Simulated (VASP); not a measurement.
# Timings for W6Si4: PBE and r²SCAN

The system is an interface cell of composition W6Si4. A run at the r²SCAN+rVV10 level (10 atoms, 8×8×1 k mesh) took 20 min in VASP, with 1 MPI rank on an Intel Xeon (Emerald Rapids).

Cell: 10 atoms, edges of 3.229, 3.229 and 25.118 Å, angles of 90°. Single point with forces and stress, computed with VASP 6.6.1. Settings: plane waves to 400 eV with PAW (Si, W_sv); a 16×16×1 k mesh; no spin polarisation. PBE took 19 min with 1 MPI rank on an AMD EPYC (Zen 5). Result: no gap, largest force 0.018 eV/Å.

Another structure of this composition: 10 atoms, edges of 3.204, 3.204 and 25.035 Å, angles of 90°. Single point with forces and stress, computed with VASP 6.6.1. Settings: plane waves to 440 eV with PAW (Si, W_sv); an 8×8×1 k mesh; no spin polarisation. r²SCAN+rVV10 took 20 min with 1 MPI rank on an Intel Xeon (Emerald Rapids). Result: no gap, largest force 0.105 eV/Å.

The time of r²SCAN+rVV10 includes a first step with PBE, which took 5.4 min.

Each step of the r²SCAN+rVV10 run was launched with `mpirun -np 1 vasp_std > vasp.out`.

Times are wall-clock times, each measured once on a shared host, where other jobs can slow it. The results hold for the settings shown, and need not be converged.
